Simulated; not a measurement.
# The cost of calculations on SnSiO4

The system is a crystal of composition SnSiO4. A relaxation of cell and atoms at the r²SCAN level (12 atoms, 6×6×6 k mesh) took 85 s, on 2 threads of an Intel Xeon Platinum 8488C (Sapphire Rapids). Every run below took under five minutes.

Starting cell: 12 atoms, space group Cmmm, edges of 5.349 Å, angles of 107.5°, 107.5° and 113.5°, 9.78 Å³ per atom. Relaxation of cell and atoms, computed with an electronic-structure code. Settings: plane waves to 500 eV with PAW; a 6×6×6 k mesh; no spin polarisation. r²SCAN took 85 s on 2 threads of an Intel Xeon Platinum 8488C (Sapphire Rapids). Result: relaxed volume 9.85 Å³/atom, gap 3.03 eV.

Starting cell: 12 atoms, space group Cmmm, edges of 5.415 Å, angles of 107.4°, 107.4° and 113.6°, 10.14 Å³ per atom. Relaxation of cell and atoms, run with an electronic-structure code. Settings: plane waves to 420 eV with PAW; a 6×6×6 k mesh; no spin polarisation. PBE took 87 s on 2 threads of an Intel Xeon at 2.7 GHz. Result: relaxed volume 10.20 Å³/atom, gap 1.83 eV.

The r²SCAN run was launched with `dft run input.yaml --threads 2 --pin off --max-ram 5120MiB --backend cpu --events-out ev --progress --plain --runs-dir out`.

Times are wall-clock times, each measured once on a shared host, where other jobs can slow it. The program was a development build of December 2026, and later builds may differ in speed. Gaps are read on the k mesh, which can miss the band edges. Results belong to these settings; their convergence is not shown here.
